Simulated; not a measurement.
# How long does r²SCAN take for C2H9InN?

C2H9InN (SMILES [CH3][InH][CH2][NH3+]) has 13 atoms, and is taken here with a charge of +1 and with spin multiplicity 1. A run at the r²SCAN-D4/def2-SVP level (113 basis functions) finished in 2.3 s, on 2 threads of an Arm Neoverse V1. Every run below took under ten seconds.

Neighbour distances include: In–C 2.22 to 2.36 Å, C–N 1.50 Å, In–H 1.73 Å, N–H 1.03 Å. Single points, run with an electronic-structure code. Hardware for each run: 2 threads of an Arm Neoverse V1.
- r²SCAN-D4 (def2-SVP, 113 functions; no search from other starts; core potential): 2.3 s; energy −326.11577 hartree
- HF (STO-3G, 51 functions): 0.46 s; energy −5816.51459 hartree

No ratio is drawn from the two times, since the runs differ in settings.

The r²SCAN-D4/def2-SVP run was launched with `dft run input.yaml --threads 2 --pin off --max-ram 4350MiB --events-out events.jsonl --progress --plain --runs-dir runs`.

Times are wall-clock times, each measured once on a shared host, where other jobs can slow it. The times of the program are those of a development build of December 2026. Unless noted, its times include a search for a lower state from other starts. Results belong to these settings; their convergence is not shown here.
